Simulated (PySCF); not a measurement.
# C7H6O at 2 levels of theory: results, times and hardware

C7H6O (SMILES C=C1C=CC(C=O)=C1) has 14 atoms, and is taken here as neutral and with spin multiplicity 1. An NMR calculation at the B97-2/pcSseg-1 level (166 basis functions) needed 23 s in PySCF, on 1 thread of an Arm Neoverse V1. Every run below took under a minute.

Neighbour distances: C–O 1.21 Å, C–C 1.34 to 1.46 Å, C–H 1.07 to 1.11 Å. NMR calculations, computed with PySCF 2.14.0 (with in-house routines). Settings: density fitting. Hardware for each run: 1 thread of an Arm Neoverse V1.

| Method | Basis | Mean C shielding (ppm) | Mean H shielding (ppm) | HOMO–LUMO gap (eV) | Wall time | Notes |
| --- | --- | --- | --- | --- | --- | --- |
| KT2 | def2-SVP (142 functions) | 62.7 | 24.77 | 2.22 | 26 s |  |
| B97-2 | pcSseg-1 (166 functions) | 37.7 | 24.25 | 3.80 | 23 s | continuum solvent, chloroform; also field gradients and fields on a grid |

No ratio is drawn from the two times, since the runs differ in settings.

Each time is the wall time of a single run on a shared host, where other jobs can slow it. The results hold for the settings shown, and need not be converged.
